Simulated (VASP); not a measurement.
# The cost of calculations on CuAlF6

The system is a crystal of composition CuAlF6. A run at the r²SCAN level (8 atoms, 5×5×5 k mesh) needed 4.0 min in VASP, with 1 MPI rank on an AMD EPYC (Zen 5). Every run below took under ten minutes.

Starting cell: 8 atoms, space group Fm-3m, edges of 5.228 Å, angles of 60°, 12.63 Å³ per atom. Relaxation of cell and atoms, computed with VASP 6.6.1. Settings: plane waves to 600 eV with PAW (Al, Cu, F); a 10×10×10 k mesh; no spin polarisation. PBEsol took 6.1 min with 1 MPI rank on an AMD EPYC (Zen 5). Result: relaxed volume 12.64 Å³/atom, no gap.

Another cell: 8 atoms, space group Fm-3m, edges of 5.210 Å, angles of 60°, 12.50 Å³ per atom. Single point with forces, stress and fields on a grid, run with VASP 6.6.1. Settings: plane waves to 660 eV with PAW (Al, Cu, F); a 5×5×5 k mesh; no spin polarisation. r²SCAN took 4.0 min with 1 MPI rank on an AMD EPYC (Zen 5). Result: no gap, pressure −0.1 GPa, largest force 0.077 eV/Å.

The time of r²SCAN includes a first step with PBE, which took 58 s.

Each step of the r²SCAN run was launched with `mpirun -np 1 vasp_std > vasp.out`.

Each time is the wall time of a single run on a shared host, where other jobs can slow it. Results belong to these settings; their convergence is not shown here.
